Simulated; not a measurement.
# How long does RPA@PBE take for Sn2SeF6?

Sn2SeF6 has 9 atoms, and is taken here as neutral and with spin multiplicity 1. A run at the RPA@PBE/def2-TZVP level (334 basis functions) finished in 23 s, on 4 threads of an AMD EPYC 7R43 (Zen 3), building on an earlier run. Every run below took under a minute.

Neighbour distances: Sn–Sn 3.40 Å, Sn–Se 2.47 to 2.59 Å, Sn–F 1.91 to 2.32 Å. Single points, computed with an electronic-structure code. Each run used 4 threads of an AMD EPYC 7R43 (Zen 3).

| Method | Basis | Energy (hartree) | Correlation energy (hartree) | HOMO–LUMO gap (eV) | Wall time | Notes |
| --- | --- | --- | --- | --- | --- | --- |
| PBE-D4 | def2-TZVP (334 functions) | −3428.84537 | – | 2.88 | 5.5 s | no search from other starts; core potential; started from an earlier run |
| r²SCAN-D4 | def2-TZVP (334 functions) | −3429.67179 | – | 3.34 | 9.5 s | no search from other starts; core potential; started from an earlier run |
| HF | STO-3G (102 functions) | −14888.53361 | – | 13.56 | 1.8 s | no search from other starts |
| B3LYP-D4 | def2-TZVP (334 functions) | −3429.93589 | – | 4.42 | 12 s | no search from other starts; core potential; started from an earlier run |
| HSE06-D4 | def2-TZVP (334 functions) | −3428.88878 | – | 4.22 | 14 s | no search from other starts; core potential; started from an earlier run |
| PBE0-D4 | def2-TZVP (334 functions) | −3428.91235 | – | 4.98 | 15 s | no search from other starts; core potential; started from an earlier run |
| B2PLYP | def2-mTZVPP (252 functions) | −3428.44545 | – | – | 15 s | 23 frozen orbitals; core potential |
| MP2 | def2-TZVP (334 functions) | −3426.08952 | −2.39763 | – | 19 s | 23 frozen orbitals; no search from other starts; core potential; started from an earlier run |
| RPA@PBE | def2-TZVP (334 functions) | −3426.99050 | −3.47172 | – | 23 s | 23 frozen orbitals; no search from other starts; core potential; started from an earlier run |

No ratio to PBE-D4/def2-TZVP is drawn for the higher levels, because of different settings or a start from an earlier run.

The RPA@PBE/def2-TZVP run was launched with `dft run in.yaml --threads 4 --pin off --events-out ev --progress --plain --max-ram 4787MiB`.

Times are wall-clock times, each measured once on a host shared with other jobs, which makes it rough. The program was a development build of December 2026, and later builds may differ in speed. Unless noted, its times include a search for a lower state from other starts. The results hold for the settings shown, and need not be converged.
